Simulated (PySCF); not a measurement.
# What PBE and B3LYP cost for C8H11N5

C8H11N5 (SMILES Cc1cc(C)n(-c2ncn(C)n2)n1) has 24 atoms, and is taken here as neutral and with spin multiplicity 1. An NMR calculation at the B3LYP/pcSseg-1 level (276 basis functions) needed 1.7 min in PySCF, on 1 thread of an AMD EPYC 9R14 (Zen 4). Every run below took under five minutes.

Neighbour distances: N–N 1.34 Å, C–N 1.31 to 1.43 Å, C–C 1.37 to 1.49 Å, C–H 1.07 to 1.10 Å. NMR calculations, run with PySCF 2.14.0 (with in-house routines). Settings: pcSseg-1 (276 functions); density fitting. Each run used 1 thread of an AMD EPYC 9R14 (Zen 4).

| Method | Mean C shielding (ppm) | Mean H shielding (ppm) | HOMO–LUMO gap (eV) | Wall time | Notes |
| --- | --- | --- | --- | --- | --- |
| PBE | 85.0 | 27.89 | 4.21 | 2.7 min |  |
| B3LYP | 81.5 | 28.06 | 5.74 | 1.7 min |  |
| PBE0 | 87.2 | 27.92 | 6.16 | 2.9 min | also fields on a grid |

No ratio to PBE is drawn for B3LYP or PBE0, because of different settings or possibly different loads on the hosts. A busy host probably lengthened the runs of PBE, B3LYP and PBE0.

Times are wall-clock times, each measured once on a host shared with other jobs, which makes it rough. Results belong to these settings; their convergence is not shown here.
